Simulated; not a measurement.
# How long does B2GP-PLYP take for C2H9InSe?

C2H9InSe (SMILES [CH3][InH-]([CH3])[SeH2+]) has 13 atoms, and is taken here as neutral and with spin multiplicity 3, which need not be its ground state. A run at the B2GP-PLYP/def2-SVPD level (185 basis functions) took 3.1 min, on 4 threads of an Arm Neoverse V1.

Neighbour distances include: In–Se 3.01 Å, In–C 2.17 Å, In–H 1.74 Å, Se–H 1.47 Å. Single points, computed with an electronic-structure code. Settings: unrestricted; core potential. Hardware for each run: 4 threads of an Arm Neoverse V1.
- B97 (def2-TZVPD, 268 functions; density fitting): 1.8 min; energy −2673.01482 hartree
- B2GP-PLYP (def2-SVPD, 185 functions; 15 frozen orbitals; also forces): 3.1 min; energy −2671.73372 hartree

No cost ratio is given, since the runs differ in settings.

The B2GP-PLYP/def2-SVPD run was launched with `dft run in.yaml --threads 4 --pin off --events-out ev --progress --plain --max-ram 11315MiB`.

Times are wall-clock times, each measured once on a host shared with other jobs, which makes it rough. The times of the program are those of a development build of December 2026. Unless noted, its times include a search for a lower state from other starts. The results hold for the settings shown, and need not be converged.
